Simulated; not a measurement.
Ga3N3: results and run times by method

Ga3N3 has 6 atoms, and is taken here with a charge of +1 and with spin multiplicity 2. A run at the CCSD(T)/def2-SVP level (138 basis functions) needed 1.8 min, on 4 threads of an Arm Neoverse V2, building on an earlier run.

Neighbour distances: Ga–Ga 2.63 to 2.72 Å, Ga–N 1.82 to 1.90 Å. Single points, run with an electronic-structure code. Settings: unrestricted; no search from other starts. Each one ran with 4 threads of an Arm Neoverse V2.

Method     Basis                      Energy (hartree)  Correlation energy (hartree)  Wall time  Notes
PBE-D4     def2-TZVP (237 functions)  −5937.45399       –                             7.5 s      started from an earlier run
r²SCAN-D4  def2-TZVP (237 functions)  −5938.36691       –                             37 s       started from an earlier run
HF         STO-3G (69 functions)      −5863.83427       –                             5.5 s
B3LYP-D4   def2-TZVP (237 functions)  −5938.62085       –                             27 s       started from an earlier run
PBE0-D4    def2-TZVP (237 functions)  −5937.52958       –                             16 s       started from an earlier run
B2PLYP     def2-TZVP (237 functions)  −5937.27550       –                             19 s       30 frozen orbitals; started from an earlier run
MP2        def2-TZVP (237 functions)  −5933.96274       −1.22840                      20 s       30 frozen orbitals; started from an earlier run
RPA@PBE    def2-TZVP (237 functions)  −5934.44456       −1.88358                      12 s       30 frozen orbitals; started from an earlier run
CCSD(T)    def2-SVP (138 functions)   −5932.89722       −1.12131                      1.8 min    30 frozen orbitals; started from an earlier run

No ratio to PBE-D4/def2-TZVP is drawn for the higher levels, because of different settings or a start from an earlier run. ⟨S²⟩ of the unrestricted determinant reaches 5.17, against 0.75 for a pure spin state.

The CCSD(T)/def2-SVP run was launched with:
    dft run in.yaml --threads 4 --pin off --events-out ev --progress --plain --max-ram 8704MiB

Times are wall-clock times, each measured once on a host shared with other jobs, which makes it rough. The times of the program are those of a development build of December 2026. Results belong to these settings; their convergence is not shown here.
